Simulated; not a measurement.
# AlSiH3OF: results and run times by method

AlSiH3OF has 7 atoms, and is taken here as neutral and with spin multiplicity 2. A run at the CCSD(T)/def2-TZVPP level (188 basis functions) took 8.0 s, on one NVIDIA H100 GPU and 5 threads of an AMD EPYC 7R13 (Zen 3).

Neighbour distances: Al–F 1.65 Å, Si–O 1.63 Å, Al–O 1.68 Å, Si–H 1.49 Å. The geometry need not be a minimum. Single points, run with an electronic-structure code. Settings: unrestricted.

| Method | Basis | Energy (hartree) | Correlation energy (hartree) | Wall time | Hardware | Notes |
| --- | --- | --- | --- | --- | --- | --- |
| LDA | def2-TZVPP (188 functions) | −705.61420 | – | 0.96 s | 5 threads, AMD EPYC 7R13 (Zen 3) |  |
| PBE-D4 | def2-TZVPP (188 functions) | −708.55637 | – | 1.4 s | 5 threads, AMD EPYC 7R13 (Zen 3) |  |
| B97M-V | def2-TZVPP (188 functions) | −708.82587 | – | 4.5 s | 5 threads, AMD EPYC 7R13 (Zen 3) |  |
| r²SCAN-D4 | def2-TZVPP (188 functions) | −708.89448 | – | 3.1 s | 5 threads, AMD EPYC 7R13 (Zen 3) |  |
| B3LYP-D4 | def2-TZVPP (188 functions) | −709.07872 | – | 2.1 s | 5 threads, AMD EPYC 7R13 (Zen 3) |  |
| PBE0-D4 | def2-TZVPP (188 functions) | −708.60854 | – | 2.1 s | 5 threads, AMD EPYC 7R13 (Zen 3) |  |
| ωB97M-V | def2-TZVPP (188 functions) | −708.93274 | – | 6.0 s | 5 threads, AMD EPYC 7R13 (Zen 3) |  |
| PBE-QIDH | def2-TZVPP (188 functions) | −708.41474 | – | 4.7 s | 5 threads, AMD EPYC 7R13 (Zen 3) | 12 frozen orbitals |
| MP2 | def2-QZVPP (344 functions) | −707.90409 | −0.72011 | 6.0 s | 1 × NVIDIA H100 + 5 threads, AMD EPYC 7R13 (Zen 3) | 12 frozen orbitals |
| RPA@PBE | def2-TZVPP (188 functions) | −708.17912 | −1.07990 | 5.5 s | 5 threads, AMD EPYC 7R13 (Zen 3) | 12 frozen orbitals |
| CCSD(T) | def2-TZVPP (188 functions) | −707.86362 | −0.70591 | 8.0 s | 1 × NVIDIA H100 + 5 threads, AMD EPYC 7R13 (Zen 3) | 12 frozen orbitals |

No ratio to PBE-D4/def2-TZVPP is drawn for the higher levels, because of different hardware or settings or searches for a lower state.

Neighbour distances at the start: Al–F 1.68 Å, Si–O 1.64 Å, Al–O 1.76 Å, Si–H 1.49 Å. Geometry optimisation, run with an electronic-structure code. Settings: def2-TZVP (154 functions); unrestricted. PBE0-D4 took 52 s on one NVIDIA H100 GPU and 4 threads of an AMD EPYC 7R13 (Zen 3). Result: energy −708.60793 hartree, dipole 1.52 D.

The CCSD(T)/def2-TZVPP run was launched with `dft run in.yaml --threads 5 --pin off --events-out ev --progress --plain --max-ram 66560MiB --backend cuda --devices 0, --max-vram 37GiB`.

Times are wall-clock times, each measured once on a shared host, where other jobs can slow it. Other jobs may have used the GPU too. The times of the program are those of a development build of December 2026. Unless noted, its times include a search for a lower state from other starts. The results hold for the settings shown, and need not be converged.
